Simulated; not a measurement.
# Timings for TaSiH3: PBE, CCSD(T) and more

TaSiH3 has 5 atoms, and is taken here with a charge of +1 and with spin multiplicity 2. A run at the CCSD(T)/def2-SVP level (65 basis functions) finished in 4.7 s, on 1 thread of an Arm Neoverse V1.

Neighbour distances: Ta–Si 2.41 Å, Ta–H 1.88 Å, Si–H 1.48 to 1.67 Å. Single points, run with an electronic-structure code. Settings: def2-TZVPP (140 functions); unrestricted; core potential.

| Method | Energy (hartree) | Correlation energy (hartree) | Wall time | Hardware | Notes |
| --- | --- | --- | --- | --- | --- |
| PBE | −347.77372 | – | 37 s | 1 × NVIDIA H100 + 2 threads, AMD EPYC 7R13 (Zen 3) |  |
| B97M-V | −347.81723 | – | 70 s | 1 × NVIDIA H100 + 2 threads, AMD EPYC 7R13 (Zen 3) |  |
| r²SCAN | −347.90066 | – | 32 s | 1 × NVIDIA H100 + 2 threads, AMD EPYC 7R13 (Zen 3) |  |
| HF | −346.72797 | – | 36 s | 1 thread, AMD EPYC 7R13 (Zen 3) |  |
| B3LYP | −347.94316 | – | 27 s | 1 × NVIDIA H100 + 2 threads, AMD EPYC 7R13 (Zen 3) |  |
| PBE0 | −347.76424 | – | 17 s | 1 × NVIDIA H100 + 2 threads, AMD EPYC 7R13 (Zen 3) |  |
| ωB97M-V | −347.77726 | – | 17 s | 1 × NVIDIA H100 + 2 threads, AMD EPYC 7R13 (Zen 3) |  |
| B2PLYP | −347.58730 | – | 17 s | 1 × NVIDIA H100 + 2 threads, AMD EPYC 7R13 (Zen 3) | 9 frozen orbitals |
| RPA@PBE | −347.13965 | −0.45040 | 51 s | 1 × NVIDIA H100 + 2 threads, AMD EPYC 7R13 (Zen 3) | 9 frozen orbitals |

No ratio to PBE is drawn for the higher levels, because of searches for a lower state. ⟨S²⟩ of the unrestricted determinant reaches 1.77, against 0.75 for a pure spin state.

Another geometry was used too. Neighbour distances: Ta–Si 2.42 Å, Ta–H 1.87 Å, Si–H 1.46 to 1.56 Å. The geometry need not be a minimum. Single points, computed with an electronic-structure code. Settings: def2-SVP (65 functions); unrestricted; core potential. Hardware for each run: 1 thread of an Arm Neoverse V1.

| Method | Energy (hartree) | Correlation energy (hartree) | Wall time | Notes |
| --- | --- | --- | --- | --- |
| PBE | −347.65643 | – | 28 s |  |
| CCSD(T) | −346.82256 | −0.21377 | 4.7 s | 9 frozen orbitals; no search from other starts |

No cost ratio is given, since the runs differ in settings. ⟨S²⟩ of the unrestricted determinant reaches 1.78, against 0.75 for a pure spin state.

The CCSD(T)/def2-SVP run was launched with `dft run in.yaml --threads 1 --pin off --events-out ev --progress --plain --max-ram 2393MiB`.

Times are wall-clock times, each measured once on a host shared with other jobs, which makes it rough. Other jobs may have used the GPU too. The program was a development build of December 2026, and later builds may differ in speed. Unless noted, its times include a search for a lower state from other starts. The results hold for the settings shown, and need not be converged.
